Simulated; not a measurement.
# How long does HSE06 take for YAl14O24?

The system is a supercell of composition YAl14O24 with a charge of −3 per cell. A run at the HSE06 level (39 atoms, 1×1×1 shifted k mesh) finished in 21 s, on 8 threads of an Arm Neoverse V2. Every run below took under a minute.

Cell: 39 atoms, edges of 5.181, 10.361 and 10.361 Å, angles of 55.3°, 8.98 Å³ per atom. Single points with forces, run with an electronic-structure code. Settings: no spin polarisation. Hardware for each run: 8 threads of an Arm Neoverse V2.

| Method | Basis | k mesh | Gap (eV) | Largest force (eV/Å) | Wall time |
| --- | --- | --- | --- | --- | --- |
| LDA | PAW (an earlier set), 420 eV | 1×1×1 shifted | 6.05 | 0.409 | 1.8 s |
| PBE | PAW (an earlier set), 420 eV | 2×2×2 shifted | 6.11 | 0.026 | 4.8 s |
| r²SCAN | PAW (an earlier set), 500 eV | 1×1×1 shifted | 6.96 | 0.343 | 3.6 s |
| HSE06 | PAW (an earlier set), 420 eV | 1×1×1 shifted | 8.08 | 0.405 | 21 s |

On like hardware and at like settings, HSE06 took about 12 times as long as LDA. No ratio to LDA is drawn for r²SCAN, since the runs differ in settings. The gap is 2.03 eV wider with HSE06 than with LDA.

The HSE06 run was launched with `dft run input.yaml --threads 8 --pin off --max-ram 19783MiB --backend cpu --events-out ev --progress --plain --runs-dir out`.

Times are wall-clock times, each measured once on a shared host, where other jobs can slow it. The program was a development build of December 2026, and later builds may differ in speed. Gaps lie between the cell's highest filled and lowest empty level on the k mesh. The 1×1×1 and 2×2×2 meshes are coarse, and a denser one would cost more. The results hold for the settings shown, and need not be converged.
